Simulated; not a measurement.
# CoH4O2Cl2: results and run times by method

CoH4O2Cl2 has 9 atoms, and is taken here as neutral and with spin multiplicity 2. A run at the RPA@PBE/def2-TZVP level (205 basis functions) finished in 3.3 s, on 4 threads of an AMD EPYC 9R45 (Zen 5), building on an earlier run. Every run below took under a minute.

Neighbour distances: Co–Cl 2.21 Å, Co–O 2.04 Å, O–H 0.97 to 0.99 Å. Single points, run with an electronic-structure code. Settings: unrestricted; no search from other starts; started from an earlier run. Hardware for each run: 4 threads of an AMD EPYC 9R45 (Zen 5).

| Method | Basis | Energy (hartree) | Correlation energy (hartree) | Dipole (D) | Wall time | Notes |
| --- | --- | --- | --- | --- | --- | --- |
| PBE-D4 | def2-TZVP (205 functions) | −2455.49149 | – | 6.55 | 3.5 s | also forces |
| revPBE-D4 | def2-TZVP (205 functions) | −2455.95429 | – | – | 3.3 s |  |
| B97M-V | def2-TZVP (205 functions) | −2455.66969 | – | – | 14 s |  |
| r²SCAN-D4 | def2-TZVP (205 functions) | −2456.11535 | – | – | 7.0 s |  |
| HF | def2-TZVP (205 functions) | −2452.64504 | – | 8.37 | 15 s | also forces |
| B3LYP-D4 | 6-31G (79 functions) | −2455.90754 | – | – | 2.0 s |  |
| PBE0-D4 | def2-TZVP (205 functions) | −2455.55734 | – | – | 8.0 s |  |
| r²SCANh-D4 | def2-TZVP (205 functions) | −2456.08086 | – | – | 10 s |  |
| B2PLYP | def2-TZVP (205 functions) | −2455.65911 | – | – | 8.5 s | 17 frozen orbitals |
| MP2 | def2-TZVP (205 functions) | −2454.02432 | −1.37927 | – | 16 s | 17 frozen orbitals |
| RPA@PBE | def2-TZVP (205 functions) | −2454.66119 | −2.20792 | – | 3.3 s | 17 frozen orbitals |

No ratio to PBE-D4/def2-TZVP is drawn for the higher levels, since the runs differ in settings. ⟨S²⟩ of the unrestricted determinant reaches 1.55, against 0.75 for a pure spin state.

The RPA@PBE/def2-TZVP run was launched with `dft run in.yaml --threads 4 --pin off --events-out ev --progress --plain --max-ram 8704MiB`.

Times are wall-clock times, each measured once on a shared host, where other jobs can slow it. The times of the program are those of a development build of December 2026. Results belong to these settings; their convergence is not shown here.
